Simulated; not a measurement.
# WN2H3OCl: results and run times by method

WN2H3OCl (SMILES [NH]=[W](=[NH])([OH])[Cl]) has 8 atoms, and is taken here as neutral and with spin multiplicity 3, which need not be its ground state. A run at the CCSD(T)/def2-SVP level (107 basis functions) needed 6.5 min, on 1 thread of an Intel Xeon 6975P-C (Granite Rapids).

Neighbour distances include: W–Cl 2.29 Å, W–O 1.89 Å, W–N 1.74 Å, O–H 0.96 Å. Single points, computed with an electronic-structure code. Settings: def2-SVP (107 functions); unrestricted; core potential. Hardware for each run: 1 thread of an Intel Xeon 6975P-C (Granite Rapids).
- BLYP: 29 s; energy −713.47776 hartree
- PBE: 28 s; energy −713.18495 hartree
- HF: 39 s; energy −711.07451 hartree
- MP2 (8 frozen orbitals): 57 s; energy −712.02890 hartree, correlation energy −0.95439 hartree
- CCSD(T) (8 frozen orbitals): 6.5 min; energy −712.07767 hartree, correlation energy −1.00316 hartree

No ratio to PBE is drawn for MP2 or CCSD(T), because of different settings or searches for a lower state. MP2 gives 95 % of the correlation energy of CCSD(T).

The CCSD(T) run was launched with `dft run molecule.yaml --threads 1 --pin off --max-ram 2610MiB --events-out events.jsonl --progress --plain --runs-dir runs`.

Times are wall-clock times, each measured once on a shared host, where other jobs can slow it. The times of the program are those of a development build of December 2026. Unless noted, its times include a search for a lower state from other starts. Results belong to these settings; their convergence is not shown here.
